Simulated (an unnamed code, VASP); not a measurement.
# BeCd2O3 at 2 levels of theory: results, times and hardware

The system is a crystal of composition BeCd2O3. A relaxation of cell and atoms at the r²SCAN+rVV10 level (6 atoms, 6×6×8 k mesh) finished in 28 min in VASP, with 1 MPI rank on an Intel Xeon.

Starting cell: 6 atoms, space group P6/mmm, edges of 5.778, 5.778 and 2.935 Å, angles of 90°, 90° and 120°, 14.15 Å³ per atom. Relaxation of cell and atoms, computed with VASP 6.6.1. Settings: plane waves to 660 eV with PAW (Be, Cd, O); a 6×6×8 k mesh; no spin polarisation. r²SCAN+rVV10 took 28 min with 1 MPI rank on an Intel Xeon. Result: relaxed volume 14.50 Å³/atom, no gap.

The time of r²SCAN+rVV10 includes a first relaxation with PBE, which took 4.7 min.

Starting cell: 6 atoms, space group P6/mmm, edges of 5.374, 5.374 and 2.965 Å, angles of 90°, 90° and 120°, 12.36 Å³ per atom. Relaxation of cell and atoms, computed with the unnamed code. Settings: plane waves to 420 eV with PAW; a 6×6×8 k mesh; no spin polarisation; PBEsol. Result: relaxed volume 14.15 Å³/atom, no gap.

Each step of the r²SCAN+rVV10 run was launched with `mpirun -np 1 vasp_std > vasp.out`.

Times are wall-clock times, each measured once on a host shared with other jobs, which makes it rough. The results hold for the settings shown, and need not be converged.
